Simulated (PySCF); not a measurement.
# C2H7OPSi: results and run times by method

C2H7OPSi (SMILES C=C[SiH](O)P) has 12 atoms, and is taken here as neutral and with spin multiplicity 1. An NMR calculation at the B3LYP/pcSseg-2 level (292 basis functions) took 64 s in PySCF, on 1 thread of an Arm Neoverse N1. Every run below took under five minutes.

Neighbour distances include: Si–P 2.27 Å, Si–O 1.67 Å, Si–C 1.87 Å, C–C 1.34 Å. NMR calculations, run with PySCF 2.14.0 (with in-house routines). Settings: density fitting.

| Method | Basis | Mean C shielding (ppm) | Mean H shielding (ppm) | HOMO–LUMO gap (eV) | Wall time | Hardware | Notes |
| --- | --- | --- | --- | --- | --- | --- | --- |
| BLYP | pcSseg-2 (292 functions) | 28.1 | 27.24 | 4.55 | 81 s | 1 thread, Arm Neoverse N1 |  |
| PBE | pcSseg-2 (292 functions) | 31.7 | 26.94 | 4.55 | 82 s | 1 thread, Arm Neoverse N1 |  |
| B3LYP | pcSseg-2 (292 functions) | 30.8 | 27.26 | 6.18 | 64 s | 1 thread, Arm Neoverse N1 |  |
| PBE0 | pcSseg-1 (134 functions) | 38.5 | 26.86 | 6.82 | 25 s | 1 thread, AMD EPYC | continuum solvent, methanol |

On like hardware and at like settings, B3LYP/pcSseg-2 took about 0.78 times as long as PBE/pcSseg-2. A ratio under one can come from fewer iterations or a quieter host. No ratio to PBE/pcSseg-2 is drawn for PBE0/pcSseg-1, since the runs differ in hardware and settings.

Times are wall-clock times, each measured once on a shared host, where other jobs can slow it. Results belong to these settings; their convergence is not shown here.
